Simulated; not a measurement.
# How long does CCSD(T) take for CH6Ge2Si?

CH6Ge2Si has 10 atoms, and is taken here as neutral and with spin multiplicity 1. A run at the CCSD(T)/def2-SVP level (126 basis functions) took 25 s, on 2 threads of an Arm Neoverse V1. Every run below took under a minute.

Neighbour distances include: Ge–Ge 2.38 Å, Ge–Si 2.56 to 2.85 Å, Si–C 1.90 Å, Ge–H 1.78 to 1.82 Å. Single points, run with an electronic-structure code. Each run used 2 threads of an Arm Neoverse V1.

| Method | Basis | Energy (hartree) | Correlation energy (hartree) | HOMO–LUMO gap (eV) | Dipole (D) | Wall time | Notes |
| --- | --- | --- | --- | --- | --- | --- | --- |
| PBE0 | def2-TZVPD (242 functions) | −4484.52501 | – | 3.61 | 1.17 | 16 s | also forces |
| MP2 | def2-TZVPP (253 functions) | −4481.80826 | −0.79393 | – | – | 14 s | 24 frozen orbitals |
| CCSD(T) | def2-SVP (126 functions) | −4481.08920 | −0.75213 | – | – | 25 s | 24 frozen orbitals |

No ratio to PBE0/def2-TZVPD is drawn for MP2/def2-TZVPP or CCSD(T)/def2-SVP, since the runs differ in settings.

The CCSD(T)/def2-SVP run was launched with `dft run input.yaml --threads 2 --pin off --max-ram 4350MiB --events-out events.jsonl --progress --plain --runs-dir runs`.

Times are wall-clock times, each measured once on a host shared with other jobs, which makes it rough. The times of the program are those of a development build of December 2026. Unless noted, its times include a search for a lower state from other starts. Results belong to these settings; their convergence is not shown here.
